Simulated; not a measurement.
# How long does r²SCAN take for CuSi2H4F?

CuSi2H4F (SMILES F[Si+]([SiH3])[CuH-]) has 8 atoms, and is taken here as neutral and with spin multiplicity 1. A run at the r²SCAN-D4/def2-SVP level (101 basis functions) took 10 s, on 1 thread of an AMD EPYC (Zen 3).

Neighbour distances include: Cu–Si 2.26 Å, Si–Si 2.37 Å, Si–F 1.65 Å, Cu–H 1.55 Å. Single points, computed with an electronic-structure code. Hardware for each run: 1 thread of an AMD EPYC (Zen 3).

| Method | Basis | Energy (hartree) | HOMO–LUMO gap (eV) | Wall time | Notes |
| --- | --- | --- | --- | --- | --- |
| r²SCAN-D4 | def2-SVP (101 functions) | −2321.13258 | 1.13 | 10 s | no search from other starts |
| HF | STO-3G (45 functions) | −2291.86425 | – | 7.5 s |  |

No cost ratio is given, since the runs differ in settings.

The r²SCAN-D4/def2-SVP run was launched with `dft run input.yaml --threads 1 --pin off --max-ram 2610MiB --events-out events.jsonl --progress --plain --runs-dir runs`.

Times are wall-clock times, each measured once on a shared host, where other jobs can slow it. The program was a development build of December 2026, and later builds may differ in speed. Unless noted, its times include a search for a lower state from other starts. The results hold for the settings shown, and need not be converged.
